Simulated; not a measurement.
C3H7BN2Si: results and run times by method

C3H7BN2Si (SMILES Bc1cnn([SiH3])c1) has 14 atoms, and is taken here as neutral and with spin multiplicity 1. A run at the CCSD(T)/def2-SVP level (137 basis functions) finished in 50 s, on 2 threads of an AMD EPYC 7R43 (Zen 3).

Neighbour distances include: Si–N 1.80 Å, N–N 1.38 Å, C–N 1.33 to 1.36 Å, C–C 1.41 to 1.44 Å. Single points, computed with an electronic-structure code. Each run used 2 threads of an AMD EPYC 7R43 (Zen 3).

Method   Basis                       Energy (hartree)  Correlation energy (hartree)  Wall time  Notes
MP2      def2-TZVPP (326 functions)  −541.37689        −1.09961                      23 s       11 frozen orbitals
CCSD(T)  def2-SVP (137 functions)    −540.88455        −0.99102                      50 s       11 frozen orbitals

No cost ratio is given, since the runs differ in settings.

Another geometry was used too. Neighbour distances include: Si–N 1.76 Å, N–N 1.35 Å, C–N 1.31 to 1.35 Å, C–C 1.39 to 1.43 Å. Single point, run with an electronic-structure code. Settings: def2-SVP (137 functions); no search from other starts. r²SCAN-D4 took 3.6 s on 2 threads of an AMD EPYC 7R43 (Zen 3). Result: energy −541.89847 hartree, HOMO–LUMO gap 4.60 eV.

The CCSD(T)/def2-SVP run was launched with:
    dft run input.yaml --threads 2 --pin off --max-ram 5220MiB --events-out events.jsonl --progress --plain --runs-dir runs

Each time is the wall time of a single run on a host shared with other jobs, which makes it rough. The times of the program are those of a development build of December 2026. Unless noted, its times include a search for a lower state from other starts. The results hold for the settings shown, and need not be converged.
